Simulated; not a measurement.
BSiN2H2 at 3 levels of theory: results, times and hardware

BSiN2H2 (SMILES B=N[Si]#[NH+]) has 6 atoms, and is taken here with a charge of +1 and with spin multiplicity 1. A run at the CCSD(T)/def2-TZVPP level (163 basis functions) needed 32 s, on 2 threads of an Intel Xeon at 2.5 GHz (Skylake/Cascade Lake). Every run below took under a minute.

Neighbour distances: Si–N 1.59 to 1.65 Å, B–N 1.27 Å, N–H 1.02 Å, B–H 1.14 Å. Single points, computed with an electronic-structure code. Each run used 2 threads of an Intel Xeon at 2.5 GHz (Skylake/Cascade Lake).

Method     Basis                    Energy (hartree)  HOMO–LUMO gap (eV)  Wall time  Notes
r²SCAN-D4  def2-SVP (70 functions)  −424.42750        3.90                1.2 s      no search from other starts
HF         STO-3G (26 functions)    −418.34321        –                   0.27 s

No ratio is drawn from the two times, since the runs differ in settings.

Another geometry was used too. Neighbour distances: Si–N 1.51 to 1.61 Å, B–N 1.28 Å, N–H 1.01 Å, B–H 1.18 Å. Single point, computed with an electronic-structure code. Settings: def2-TZVPP (163 functions). CCSD(T) (8 frozen orbitals) took 32 s on 2 threads of an Intel Xeon at 2.5 GHz (Skylake/Cascade Lake). Result: energy −424.07469 hartree, correlation energy −0.60918 hartree.

The CCSD(T)/def2-TZVPP run was launched with:
    dft run input.yaml --threads 2 --pin off --max-ram 4350MiB --events-out events.jsonl --progress --plain --runs-dir runs

Each time is the wall time of a single run on a host shared with other jobs, which makes it rough. The times of the program are those of a development build of December 2026. Unless noted, its times include a search for a lower state from other starts. The results hold for the settings shown, and need not be converged.
